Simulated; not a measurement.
Si2H3S: results and run times by method

Si2H3S has 6 atoms, and is taken here as neutral and with spin multiplicity 2. A run at the CCSD(T)/def2-TZVPP level (168 basis functions) finished in 96 s, on 2 threads of an Arm Neoverse V1.

Neighbour distances: Si–S 2.36 Å, Si–Si 2.17 Å, S–H 1.35 Å, Si–H 1.49 Å. Single points, run with an electronic-structure code. Settings: def2-TZVPP (168 functions); unrestricted. Each one ran with 2 threads of an Arm Neoverse V1.

Method     Energy (hartree)  Correlation energy (hartree)  Wall time  Notes
PBE-D4     −978.43302        –                             5.0 s
r²SCAN-D4  −978.81007        –                             16 s
B3LYP-D4   −978.95720        –                             8.5 s
PBE0-D4    −978.51139        –                             8.5 s
ωB97M-V    −978.81189        –                             24 s
CCSD(T)    −977.51415        −0.46807                      96 s       15 frozen orbitals

No ratio to PBE-D4 is drawn for the higher levels, because of different settings or searches for a lower state. ⟨S²⟩ of the unrestricted determinant reaches 1.15, against 0.75 for a pure spin state. The T1 diagnostic reaches 0.052, so coupled cluster is less dependable here than usual.

The CCSD(T) run was launched with:
    dft run in.yaml --threads 2 --pin off --events-out ev --progress --plain --max-ram 4352MiB

Each time is the wall time of a single run on a shared host, where other jobs can slow it. The times of the program are those of a development build of December 2026. Unless noted, its times include a search for a lower state from other starts. Results belong to these settings; their convergence is not shown here.
